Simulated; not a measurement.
# Li21 at 8 levels of theory: results, times and hardware

Li21 has 21 atoms, and is taken here with a charge of +1 and with spin multiplicity 1. A run at the RPA@PBE/def2-TZVP level (294 basis functions) took 30 s, on 4 threads of an Arm Neoverse V1, building on an earlier run. Every run below took under a minute.

Neighbour distances: Li–Li 2.64 to 3.19 Å. Single points, computed with an electronic-structure code. Settings: def2-TZVP (294 functions); no search from other starts; started from an earlier run. Each one ran with 4 threads of an Arm Neoverse V1.

| Method | Energy (hartree) | Correlation energy (hartree) | HOMO–LUMO gap (eV) | Wall time | Notes |
| --- | --- | --- | --- | --- | --- |
| PBE | −157.45092 | – | 0.96 | 10 s | also forces |
| r²SCAN | −157.79638 | – | 1.06 | 18 s |  |
| HF | −156.31370 | – | 4.31 | 6.0 s |  |
| PBE0 | −157.52883 | – | 1.80 | 17 s |  |
| ωB97X-V | −157.75799 | – | 4.23 | 42 s |  |
| B2PLYP | −157.70080 | – | – | 25 s | no frozen orbitals |
| MP2 | −157.33271 | −1.01901 | – | 15 s | no frozen orbitals |
| RPA@PBE | −158.29379 | −2.03786 | – | 30 s | no frozen orbitals |

No ratio to PBE is drawn for the higher levels, since the runs differ in settings.

The RPA@PBE run was launched with `dft run in.yaml --threads 4 --pin off --events-out ev --progress --plain --max-ram 4787MiB`.

Times are wall-clock times, each measured once on a shared host, where other jobs can slow it. The times of the program are those of a development build of December 2026. Results belong to these settings; their convergence is not shown here.
